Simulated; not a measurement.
# C2H6FGa at 2 levels of theory: results, times and hardware

C2H6FGa has 10 atoms, and is taken here with a charge of −1 and with spin multiplicity 2. A run at the B3LYP-D3(BJ)-ATM/aug-pcseg-2 level (335 basis functions) needed 2.9 min, on 4 threads of an Arm Neoverse V1. Every run below took under five minutes.

Neighbour distances include: Ga–C 2.01 Å, C–F 1.42 Å, C–C 1.50 Å, Ga–H 1.57 Å. Single points, run with an electronic-structure code. Settings: unrestricted. Each run used 4 threads of an Arm Neoverse V1.
- B3LYP-D3(BJ)-ATM (aug-pcseg-2, 335 functions): 2.9 min; energy −2104.68613 hartree
- BHLYP (pcseg-2, 217 functions; also forces): 5.5 s; energy −2104.46989 hartree

No ratio is drawn from the two times, since the runs differ in settings.

The B3LYP-D3(BJ)-ATM/aug-pcseg-2 run was launched with `dft run in.yaml --threads 4 --pin off --events-out ev --progress --plain --max-ram 10444MiB`.

Each time is the wall time of a single run on a shared host, where other jobs can slow it. The program was a development build of December 2026, and later builds may differ in speed. Unless noted, its times include a search for a lower state from other starts. The results hold for the settings shown, and need not be converged.
